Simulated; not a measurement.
# What PBE and r²SCAN cost for Cs2Pt

The system is a crystal of composition Cs2Pt. A run at the r²SCAN level (3 atoms, 6×6×4 k mesh) finished in 17 s, on 1 thread of an Intel Xeon Platinum 8259CL (Cascade Lake), building on an earlier run. Every run below took under a minute.

Cell: 3 atoms, space group P-3m1, edges of 5.267, 5.267 and 6.875 Å, angles of 90°, 90° and 120°, 55.06 Å³ per atom. Single points, run with an electronic-structure code. Settings: a 6×6×4 k mesh; no spin polarisation. Each run used 1 thread of an Intel Xeon Platinum 8259CL (Cascade Lake).

| Method | Basis | Gap (eV) | Pressure (GPa) | Wall time | Notes |
| --- | --- | --- | --- | --- | --- |
| PBE | PAW, 420 eV | 0.92 | 0.0 | 7.9 s | also forces and stress |
| r²SCAN | PAW, 500 eV | 1.08 | – | 17 s | started from an earlier run; also analysis of states |

No cost ratio is given, since the runs differ in settings.

The r²SCAN run was launched with `dft run input.yaml --threads 1 --pin off --max-ram 3072MiB --backend cpu --events-out ev --progress --plain --runs-dir out`.

Each time is the wall time of a single run on a shared host, where other jobs can slow it. The program was a development build of December 2026, and later builds may differ in speed. Gaps are read on the k mesh, which can miss the band edges. The results hold for the settings shown, and need not be converged.
